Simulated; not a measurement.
# Mg8Ga16SbO31: results and run times by method

The system is a supercell of composition Mg8Ga16SbO31. A relaxation of the atoms at the HSE06 level (56 atoms, 1×1×1 shifted k mesh) needed 69 s, on one NVIDIA GB300 GPU and 8 threads of an Arm Neoverse V2.

Starting cell: 56 atoms, edges of 8.360 Å, angles of 90°, 10.43 Å³ per atom. Relaxation of the atoms, computed with an electronic-structure code. Further output: populations and analysis of states. Settings: plane waves to 420 eV with PAW; a 1×1×1 shifted k mesh; spin-polarised; symmetry off. HSE06 took 69 s on one NVIDIA GB300 GPU and 8 threads of an Arm Neoverse V2. Result: gap 1.41 eV, net moment 1.00 μB.

Starting cell: 56 atoms, edges of 8.360 Å, angles of 90°, 10.43 Å³ per atom. Its atoms' positions may differ from those above. Relaxation of the atoms, run with an electronic-structure code. Further output: populations. Settings: plane waves to 420 eV with PAW; a 1×1×1 shifted k mesh; spin-polarised; symmetry off. PBEsol took 13 s on one NVIDIA GB300 GPU and 8 threads of an Arm Neoverse V2. Result: gap 0.46 eV, net moment 1.00 μB.

The HSE06 run was launched with `dft run in.yaml --threads 8 --pin off --max-ram 118750MiB --runs-dir r --events-out ev --progress --plain --backend cuda --devices 0,`.

Each time is the wall time of a single run on a shared host, where other jobs can slow it. Other jobs may have used the GPU too. The times of the program are those of a development build of December 2026. With spin, its times can include a search for a lower state. Gaps lie between the cell's highest filled and lowest empty level on the k mesh. The 1×1×1 mesh is coarse, and a denser one would cost more. Results belong to these settings; their convergence is not shown here.
